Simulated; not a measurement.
# Timings for FeHO: PBE, RPA@PBE and more

FeHO has 3 atoms, and is taken here with a charge of +1 and with spin multiplicity 1. A run at the RPA@PBE/def2-SVP level (50 basis functions) finished in 2.9 min, on 1 thread of an Arm Neoverse V1.

Neighbour distances: Fe–O 1.71 Å, O–H 0.97 Å. Single points, computed with an electronic-structure code. Settings: def2-SVP (50 functions); unrestricted. Each run used 1 thread of an Arm Neoverse V1.

| Method | Energy (hartree) | Correlation energy (hartree) | Wall time | Notes |
| --- | --- | --- | --- | --- |
| BLYP | −1339.01166 | – | 2.1 min |  |
| PBE | −1338.63693 | – | 84 s |  |
| r²SCAN | −1338.90521 | – | 3.1 min | also forces |
| HF | −1337.29583 | – | 19 s |  |
| B3LYP | −1338.97991 | – | 68 s |  |
| PBE0 | −1338.64258 | – | 81 s | also forces |
| ωB97M-V | −1338.84265 | – | 5.4 min | also forces |
| PBE-QIDH | −1338.32816 | – | 2.7 min | 10 frozen orbitals |
| RPA@PBE | −1337.78831 | −0.60266 | 2.9 min | 10 frozen orbitals |

No ratio to PBE is drawn for the higher levels, because of different settings or searches for a lower state. ⟨S²⟩ of the unrestricted determinant reaches 1.99, against 0.00 for a pure spin state.

The RPA@PBE run was launched with `dft run in.yaml --threads 1 --pin off --events-out ev --progress --plain --max-ram 2393MiB`.

Each time is the wall time of a single run on a host shared with other jobs, which makes it rough. The program was a development build of December 2026, and later builds may differ in speed. Unless noted, its times include a search for a lower state from other starts. The results hold for the settings shown, and need not be converged.
